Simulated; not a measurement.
# CH2BN at 6 levels of theory: results, times and hardware

CH2BN (SMILES B1=CN1) has 5 atoms, and is taken here as neutral and with spin multiplicity 1. A run at the CCSD(T)/def2-TZVPP level (121 basis functions) needed 5.5 s, on 2 threads of an Arm Neoverse V2.

Neighbour distances include: C–N 1.27 Å, B–N 1.53 Å, B–C 1.61 Å, N–H 1.02 Å. Single points, computed with an electronic-structure code. Settings: def2-TZVPP (121 functions). Hardware for each run: 2 threads of an Arm Neoverse V2.

| Method | Energy (hartree) | Correlation energy (hartree) | HOMO–LUMO gap (eV) | Wall time | Notes |
| --- | --- | --- | --- | --- | --- |
| PBE-D4 | −118.64189 | – | – | 0.95 s |  |
| r²SCAN-D4 | −118.72164 | – | – | 1.9 s |  |
| B3LYP-D4 | −118.80640 | – | – | 0.95 s |  |
| PBE0-D4 | −118.64951 | – | 3.15 | 0.95 s |  |
| ωB97M-V | −118.75675 | – | – | 3.1 s |  |
| CCSD(T) | −118.53828 | −0.47570 | – | 5.5 s | 3 frozen orbitals |

With matching settings and hardware, ωB97M-V took about 1.6 times as long as r²SCAN-D4, and CCSD(T) about 2.9 times. No ratio to r²SCAN-D4 is drawn for B3LYP-D4 or PBE0-D4, because of a very short run.

The CCSD(T) run was launched with `dft run in.yaml --threads 2 --pin off --events-out ev --progress --plain --max-ram 4352MiB`.

Each time is the wall time of a single run on a host shared with other jobs, which makes it rough. The program was a development build of December 2026, and later builds may differ in speed. Unless noted, its times include a search for a lower state from other starts. The results hold for the settings shown, and need not be converged.
